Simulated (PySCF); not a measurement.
# Timings for C7H12BN: CAM-B3LYP and PBE0

C7H12BN (SMILES CC(C)N1BC=CC=C1) has 21 atoms, and is taken here as neutral and with spin multiplicity 1. An NMR calculation at the PBE0/pcSseg-1 level (213 basis functions) finished in 1.8 min in PySCF, on 1 thread of an Intel Xeon at 2.5 GHz.

Neighbour distances include: C–N 1.36 to 1.47 Å, C–C 1.37 to 1.52 Å, B–N 1.44 Å, B–C 1.51 Å. NMR calculations, computed with PySCF 2.14.0 (with in-house routines). Settings: pcSseg-1 (213 functions); density fitting. Each run used 1 thread of an Intel Xeon at 2.5 GHz.
- CAM-B3LYP: 2.0 min; mean C shielding 86.9 ppm, mean H shielding 27.48 ppm, HOMO–LUMO gap 8.01 eV
- PBE0 (also field gradients): 1.8 min; mean C shielding 90.8 ppm, mean H shielding 27.39 ppm, HOMO–LUMO gap 5.74 eV

No cost ratio is given, since the runs differ in settings.

Times are wall-clock times, each measured once on a host shared with other jobs, which makes it rough. The results hold for the settings shown, and need not be converged.
